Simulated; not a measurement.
# C7H7FO at 2 levels of theory: results, times and hardware

C7H7FO (SMILES O=CC1=CC=C(F)CC1) has 16 atoms, and is taken here as neutral and with spin multiplicity 3, which need not be its ground state. A run at the PBE0/def2-SVPD level (242 basis functions) finished in 36 s, on 2 threads of an Arm Neoverse V2. Every run below took under a minute.

Neighbour distances: C–F 1.34 Å, C–O 1.23 Å, C–C 1.36 to 1.54 Å, C–H 1.10 to 1.13 Å. Single point, run with an electronic-structure code. Settings: def2-SVPD (242 functions); unrestricted. PBE0 took 36 s on 2 threads of an Arm Neoverse V2. Result: energy −445.11116 hartree.

Another geometry was used too. Neighbour distances: C–F 1.34 Å, C–O 1.21 Å, C–C 1.34 to 1.53 Å, C–H 1.08 to 1.11 Å. Single point, computed with an electronic-structure code. Settings: def2-SVP (161 functions); unrestricted; no search from other starts. r²SCAN-D4 took 13 s on 2 threads of an Arm Neoverse V2. Result: energy −445.33879 hartree.

The PBE0/def2-SVPD run was launched with `dft run input.yaml --threads 2 --pin off --max-ram 5220MiB --events-out events.jsonl --progress --plain --runs-dir runs`.

Times are wall-clock times, each measured once on a shared host, where other jobs can slow it. The times of the program are those of a development build of December 2026. Unless noted, its times include a search for a lower state from other starts. The results hold for the settings shown, and need not be converged.
